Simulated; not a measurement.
# NaAl35N36 at 3 levels of theory: results, times and hardware

The system is a supercell of composition NaAl35N36 with a charge of −1 per cell. A run at the HSE06 level (72 atoms, 1×1×1 shifted k mesh) finished in 4.2 min, on 8 threads of an Arm Neoverse V2, building on an earlier run. Every run below took under five minutes.

Cell: 72 atoms, edges of 9.389, 9.389 and 10.035 Å, angles of 90°, 90° and 120°, 10.64 Å³ per atom. Single points with forces, computed with an electronic-structure code. Settings: a 1×1×1 shifted k mesh; spin-polarised; total moment held. Each run used 8 threads of an Arm Neoverse V2.
- PBE (plane waves to 420 eV with PAW (an earlier set); started from an earlier run): 11 s; gap 0.07 eV, largest force 0.045 eV/Å, net moment 1.00 μB
- r²SCAN (plane waves to 500 eV with PAW (an earlier set)): 30 s; gap 0.15 eV, largest force 0.150 eV/Å, net moment 1.00 μB
- HSE06 (plane waves to 420 eV with PAW (an earlier set); started from an earlier run; also populations, field gradients and analysis of states): 4.2 min; gap 0.74 eV, largest force 0.611 eV/Å, net moment 1.00 μB

No ratio to PBE is drawn for r²SCAN or HSE06, since the runs differ in settings. From PBE to HSE06 the gap goes from 0.07 to 0.74 eV. At one k point in this cell, the results of HSE06 may be off.

The HSE06 run was launched with `dft run input.yaml --threads 8 --pin off --max-ram 19783MiB --backend cpu --events-out ev --progress --plain --runs-dir out`.

Times are wall-clock times, each measured once on a shared host, where other jobs can slow it. The program was a development build of December 2026, and later builds may differ in speed. With spin, its times can include a search for a lower state. Gaps lie between the cell's highest filled and lowest empty level on the k mesh. The 1×1×1 mesh is coarse, and a denser one would cost more. The results hold for the settings shown, and need not be converged.
